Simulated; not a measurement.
# The cost of calculations on As3P

As3P has 4 atoms, and is taken here with a charge of −1 and with spin multiplicity 2. A run at the PBE0-D4/def2-TZVPD level (205 basis functions) needed 54 s, on 4 threads of an Arm Neoverse V2. Every run below took under five minutes.

Neighbour distances: As–As 2.46 Å, As–P 2.36 Å. Single points, run with an electronic-structure code. Settings: def2-TZVPD (205 functions); unrestricted; no search from other starts. Each run used 4 threads of an Arm Neoverse V2.

| Method | Energy (hartree) | Wall time | Notes |
| --- | --- | --- | --- |
| PBE-D4 | −7047.94944 | 15 s | started from an earlier run |
| r²SCAN-D4 | −7049.03846 | 70 s | started from an earlier run |
| PBE0-D4 | −7048.15302 | 54 s |  |

No ratio to PBE-D4 is drawn for r²SCAN-D4 or PBE0-D4, because of different settings or a start from an earlier run. The highest filled level lies above zero in at least one run, where the extra charge is then held only by the finite basis.

The PBE0-D4 run was launched with `dft run in.yaml --threads 4 --pin off --events-out ev --progress --plain --max-ram 4787MiB`.

Each time is the wall time of a single run on a shared host, where other jobs can slow it. The times of the program are those of a development build of December 2026. The results hold for the settings shown, and need not be converged.
